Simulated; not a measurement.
# How long does HSE06 take for CdAl15N15?

The system is a supercell of composition CdAl15N15 with a charge of −1 per cell. A run at the HSE06 level (31 atoms, 1×1×1 shifted k mesh) took 31 s, on 8 threads of an Arm Neoverse V1, building on an earlier run. Every run below took under a minute.

Cell: 31 atoms, edges of 6.260, 6.260 and 10.035 Å, angles of 90°, 90° and 120°, 10.98 Å³ per atom. Single points with forces, run with an electronic-structure code. Settings: a 1×1×1 shifted k mesh; spin-polarised; total moment held. Hardware for each run: 8 threads of an Arm Neoverse V1.
- LDA (plane waves to 420 eV with PAW (an earlier set)): 3.2 s; gap 0.45 eV, largest force 0.192 eV/Å, net moment 1.00 μB
- PBE (plane waves to 550 eV with PAW (an earlier set)): 4.5 s; gap 0.75 eV, largest force 0.035 eV/Å, net moment 1.00 μB
- r²SCAN (plane waves to 500 eV with PAW (an earlier set)): 7.3 s; gap 1.22 eV, largest force 0.216 eV/Å, net moment 1.00 μB
- HSE06 (plane waves to 420 eV with PAW (an earlier set); started from an earlier run; also populations, field gradients and analysis of states): 31 s; gap 1.69 eV, largest force 0.306 eV/Å, net moment 1.00 μB

No ratio to PBE is drawn for r²SCAN or HSE06, since the runs differ in settings. From LDA to HSE06 the gap goes from 0.45 to 1.69 eV. At one k point in this cell, the results of HSE06 may be off.

The HSE06 run was launched with `dft run input.yaml --threads 8 --pin off --max-ram 19783MiB --backend cpu --events-out ev --progress --plain --runs-dir out`.

Times are wall-clock times, each measured once on a shared host, where other jobs can slow it. The times of the program are those of a development build of December 2026. With spin, its times can include a search for a lower state. Gaps lie between the cell's highest filled and lowest empty level on the k mesh. The 1×1×1 mesh is coarse, and a denser one would cost more. The results hold for the settings shown, and need not be converged.
